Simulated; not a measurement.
# SiH2OCl at 2 levels of theory: results, times and hardware

SiH2OCl (SMILES O[SiH+]Cl) has 5 atoms, and is taken here with a charge of +1 and with spin multiplicity 3, which need not be its ground state. A run at the PBE0/def2-TZVPD level (147 basis functions) finished in 16 s, on 2 threads of an Intel Xeon 6975P-C (Granite Rapids). Every run below took under a minute.

Neighbour distances: Si–Cl 1.95 Å, Si–O 1.57 Å, Si–H 1.46 Å, O–H 0.97 Å. Single point, computed with an electronic-structure code. Settings: def2-TZVPD (147 functions); unrestricted. PBE0 took 16 s on 2 threads of an Intel Xeon 6975P-C (Granite Rapids). Result: energy −825.37558 hartree.

Another geometry was used too. Neighbour distances: Si–Cl 1.93 Å, Si–O 1.56 Å, Si–H 1.44 Å, O–H 0.96 Å. Single point, run with an electronic-structure code. Settings: def2-SVP (60 functions); unrestricted; no search from other starts. r²SCAN-D4 took 1.4 s on 2 threads of an Intel Xeon 6975P-C (Granite Rapids). Result: energy −825.26874 hartree.

The PBE0/def2-TZVPD run was launched with `dft run input.yaml --threads 2 --pin off --max-ram 4350MiB --events-out events.jsonl --progress --plain --runs-dir runs`.

Times are wall-clock times, each measured once on a host shared with other jobs, which makes it rough. The times of the program are those of a development build of December 2026. Unless noted, its times include a search for a lower state from other starts. The results hold for the settings shown, and need not be converged.
